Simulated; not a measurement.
# How long does CCSD(T) take for CH5AlBN?

CH5AlBN has 9 atoms, and is taken here as neutral and with spin multiplicity 1. A run at the CCSD(T)/def2-TZVPP level (205 basis functions) finished in 19 s, on 2 threads of an AMD EPYC 9R45 (Zen 5).

Neighbour distances include: Al–C 1.82 Å, Al–B 2.09 Å, C–N 1.35 Å, B–C 1.48 Å. Single points, computed with an electronic-structure code. Settings: def2-TZVPP (205 functions). Hardware for each run: 2 threads of an AMD EPYC 9R45 (Zen 5).
- PBE-D4: 0.95 s; energy −362.85550 hartree
- r²SCAN-D4: 1.8 s; energy −363.05052 hartree
- B3LYP-D4: 1.2 s; energy −363.18887 hartree
- PBE0-D4: 1.3 s; energy −362.88935 hartree, HOMO–LUMO gap 4.87 eV
- ωB97M-V: 3.6 s; energy −363.07167 hartree
- CCSD(T) (8 frozen orbitals): 19 s; energy −362.43980 hartree, correlation energy −0.62231 hartree

On like hardware and at like settings, ωB97M-V took about 2.0 times as long as r²SCAN-D4, and CCSD(T) about 11 times.

The CCSD(T) run was launched with `dft run in.yaml --threads 2 --pin off --events-out ev --progress --plain --max-ram 4352MiB`.

Each time is the wall time of a single run on a shared host, where other jobs can slow it. The program was a development build of December 2026, and later builds may differ in speed. Unless noted, its times include a search for a lower state from other starts. The results hold for the settings shown, and need not be converged.
